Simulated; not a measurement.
Timings for SrGeO3: PBE, HSE06 and more

The system is a crystal of composition SrGeO3. A run at the HSE06 level (5 atoms, 4×4×4 k mesh) needed 9.0 s, on 4 threads of an Intel Xeon 6975P-C (Granite Rapids). Every run below took under a minute.

Cell: 5 atoms, space group Pm-3m, edges of 3.803 Å, angles of 90°, 11.00 Å³ per atom. Single points with forces and stress, run with an electronic-structure code. Settings: no spin polarisation.

Method  Basis        k mesh  Gap (eV)  Pressure (GPa)  Wall time  Hardware                                            Notes
PBE     PAW, 420 eV  4×4×4   0.30      6.9             0.48 s     4 threads, Arm Neoverse V2
r²SCAN  PAW, 500 eV  6×6×6   0.95      0.0             0.94 s     4 threads, Intel Xeon 6975P-C (Granite Rapids)      also bands on a path
HSE06   PAW, 420 eV  4×4×4   2.01      −1.0            9.0 s      4 threads, Intel Xeon 6975P-C (Granite Rapids)      also bands on a path
HSE06   PAW, 420 eV  4×4×4   2.01      −1.0            43 s       1 × NVIDIA H100 + 2 threads, AMD EPYC 7R13 (Zen 3)  also bands on a path
PBE0    PAW, 420 eV  4×4×4   2.73      −1.1            8.8 s      4 threads, Intel Xeon 6975P-C (Granite Rapids)      also bands on a path

No ratio to PBE is drawn for the higher levels, since the runs differ in hardware and settings. From PBE to HSE06 (CPU) the gap goes from 0.30 to 2.01 eV.

Starting cell: 5 atoms, space group Pm-3m, edges of 3.856 Å, angles of 90°, 11.46 Å³ per atom. Relaxations of cell and atoms, run with an electronic-structure code. Settings: a 6×6×6 k mesh; no spin polarisation. Each one ran with 2 threads of an AMD EPYC 7R13 (Zen 3).

Method  Basis        Relaxed volume (Å³/atom)  Gap (eV)  Wall time
LDA     PAW, 420 eV  10.66                     0.55      3.8 s
r²SCAN  PAW, 500 eV  11.00                     0.95      6.6 s

No cost ratio is given, since the runs differ in settings.

The HSE06 (CPU) run was launched with:
    dft run input.yaml --threads 4 --pin off --max-ram 7372MiB --backend cpu --events-out ev --progress --plain --runs-dir out

Each time is the wall time of a single run on a shared host, where other jobs can slow it. Other jobs may have used the GPU too. The times of the program are those of a development build of December 2026. Gaps are read on the k mesh, which can miss the band edges. Results belong to these settings; their convergence is not shown here.
